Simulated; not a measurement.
# C3H10AlClO: results and run times by method

C3H10AlClO (SMILES C[OH+][Al-]([CH3])([CH3])[Cl]) has 16 atoms, and is taken here as neutral and with spin multiplicity 1. A run at the CCSD(T)/def2-SVP level (142 basis functions) finished in 23 s, on 4 threads of an Arm Neoverse V2.

Neighbour distances include: Al–Cl 2.17 Å, Al–O 1.99 Å, Al–C 1.95 to 1.96 Å, C–O 1.43 Å. Single points, run with an electronic-structure code. Each run used 4 threads of an Arm Neoverse V2.

| Method | Basis | Energy (hartree) | Correlation energy (hartree) | HOMO–LUMO gap (eV) | Dipole (D) | Wall time | Notes |
| --- | --- | --- | --- | --- | --- | --- | --- |
| BLYP-D4 | def2-TZVPP (348 functions) | −898.33219 | – | 5.05 | – | 4.3 s |  |
| revPBE-D4 | def2-TZVPP (348 functions) | −898.22801 | – | 5.24 | – | 4.3 s |  |
| B97M-V | def2-TZVPP (348 functions) | −898.20717 | – | 5.71 | – | 18 s |  |
| r²SCAN-D4 | def2-TZVPP (348 functions) | −898.23646 | – | 5.99 | 5.04 | 9.5 s | also forces |
| HSE06-D4 | def2-TZVPP (348 functions) | −897.88800 | – | 6.55 | – | 7.5 s |  |
| PBE0-D4 | def2-TZVPP (348 functions) | −897.91391 | – | 7.33 | – | 7.5 s |  |
| r²SCAN0-D4 | def2-TZVPP (348 functions) | −898.21047 | – | 7.86 | – | 11 s |  |
| PBE-QIDH | def2-TZVPP (348 functions) | −897.71195 | – | – | – | 13 s | 14 frozen orbitals |
| MP2 | def2-TZVPP (348 functions) | −896.97770 | −1.05954 | – | – | 8.5 s | 14 frozen orbitals |
| RPA@PBE | def2-TZVPP (348 functions) | −897.62469 | −1.76993 | – | – | 13 s | 14 frozen orbitals |
| CCSD(T) | def2-SVP (142 functions) | −896.37892 | −0.92495 | – | – | 23 s | 14 frozen orbitals |

At the same numerical settings on the same kind of machine, PBE-QIDH/def2-TZVPP took about 2.9 times as long as BLYP-D4/def2-TZVPP, MP2/def2-TZVPP about 2.0 times and RPA@PBE/def2-TZVPP about 2.9 times. No ratio to BLYP-D4/def2-TZVPP is drawn for r²SCAN-D4/def2-TZVPP or CCSD(T)/def2-SVP, since the runs differ in settings.

The CCSD(T)/def2-SVP run was launched with `dft run in.yaml --threads 4 --pin off --events-out ev --progress --plain --max-ram 11315MiB`.

Times are wall-clock times, each measured once on a host shared with other jobs, which makes it rough. The times of the program are those of a development build of December 2026. Unless noted, its times include a search for a lower state from other starts. The results hold for the settings shown, and need not be converged.
